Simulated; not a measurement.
# What LDA and B2PLYP cost for C4H2N2

C4H2N2 (SMILES C=C(C#N)C#N) has 8 atoms, and is taken here as neutral and with spin multiplicity 1. A geometry optimisation at the B2PLYP/def2-TZVPP level (214 basis functions) took 53 s, on 4 threads of an Intel Xeon 6975P-C (Granite Rapids). Every run below took under a minute.

Neighbour distances at the start: C–N 1.17 Å, C–C 1.36 to 1.44 Å, C–H 1.10 Å. Geometry optimisations, run with an electronic-structure code.
- LDA (def2-SVP, 94 functions): 2.5 s on 4 threads of an Arm Neoverse V2; energy −260.56424 hartree, dipole 4.04 D
- r²SCAN-D4 (def2-TZVPP, 214 functions): 22 s on 4 threads of an Intel Xeon Platinum 8375C (Ice Lake); energy −263.01106 hartree, dipole 4.32 D
- HF (6-31G*, 94 functions): 3.8 s on 4 threads of an Arm Neoverse V2; energy −261.49054 hartree, dipole 4.81 D
- B3LYP-D4 (def2-TZVPP, 214 functions): 16 s on 4 threads of an Intel Xeon Platinum 8375C (Ice Lake); energy −263.17729 hartree, dipole 4.35 D
- PBE0-D4 (def2-TZVPP, 214 functions): 12 s on 4 threads of an Intel Xeon 6975P-C (Granite Rapids); energy −262.84948 hartree, dipole 4.36 D
- B2PLYP (def2-TZVPP, 214 functions; 6 frozen orbitals): 53 s on 4 threads of an Intel Xeon 6975P-C (Granite Rapids); energy −262.96100 hartree

No ratio to LDA/def2-SVP is drawn for the higher levels, since the runs differ in hardware and settings.

The B2PLYP/def2-TZVPP run was launched with `dft run input.yaml --threads 4 --pin off --max-ram 10240MiB --backend cpu --events-out ev --progress --plain --runs-dir out`.

Times are wall-clock times, each measured once on a host shared with other jobs, which makes it rough. The times of the program are those of a development build of December 2026. Unless noted, its times include a search for a lower state from other starts. The results hold for the settings shown, and need not be converged.
